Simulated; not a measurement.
# The cost of calculations on Ga3O4

The system is a crystal of composition Ga3O4. A run at the r²SCAN level (14 atoms, 6×6×6 k mesh) finished in 14 s, on 1 thread of an Intel Xeon 6975P-C (Granite Rapids).

Cell: 14 atoms, space group Fd-3m, edges of 6.090 Å, angles of 60°, 11.41 Å³ per atom. Single points with forces and stress, run with an electronic-structure code. Settings: no spin polarisation. Hardware for each run: 1 thread of an Intel Xeon 6975P-C (Granite Rapids).
- PBE (plane waves to 420 eV with PAW; 4×4×4 mesh): 3.3 s; no gap, pressure 0.0 GPa, largest force 0.042 eV/Å
- r²SCAN (plane waves to 500 eV with PAW; 6×6×6 mesh): 14 s; no gap, pressure −7.4 GPa, largest force 0.180 eV/Å

No cost ratio is given, since the runs differ in settings.

The r²SCAN run was launched with `dft run input.yaml --threads 1 --pin off --max-ram 2560MiB --backend cpu --events-out ev --progress --plain --runs-dir out`.

Each time is the wall time of a single run on a shared host, where other jobs can slow it. The times of the program are those of a development build of December 2026. The results hold for the settings shown, and need not be converged.
